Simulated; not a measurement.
How long does r²SCAN take for Rb3AlO3?

The system is a crystal of composition Rb3AlO3. A run at the r²SCAN level (14 atoms, 4×4×3 k mesh) took 94 s, on 1 thread of an Arm Neoverse N1.

Cell: 14 atoms, space group C2/m, edges of 6.765, 6.765 and 6.790 Å, angles of 97.6°, 97.6° and 115.1°, 19.48 Å³ per atom. Single points with forces, stress, populations and field gradients, run with an electronic-structure code. Settings: a 4×4×3 k mesh; no spin polarisation. Each one ran with 1 thread of an Arm Neoverse N1.

Method  Basis        Gap (eV)  Pressure (GPa)  Largest force (eV/Å)  Wall time
PBE     PAW, 420 eV  2.86      2.3             0.402                 45 s
r²SCAN  PAW, 500 eV  3.41      0.0             0.041                 94 s

No ratio is drawn from the two times, since the runs differ in settings.

The r²SCAN run was launched with:
    dft run input.yaml --threads 1 --pin off --max-ram 2560MiB --backend cpu --events-out ev --progress --plain --runs-dir out

Times are wall-clock times, each measured once on a shared host, where other jobs can slow it. The program was a development build of December 2026, and later builds may differ in speed. Gaps are read on the k mesh, which can miss the band edges. Results belong to these settings; their convergence is not shown here.
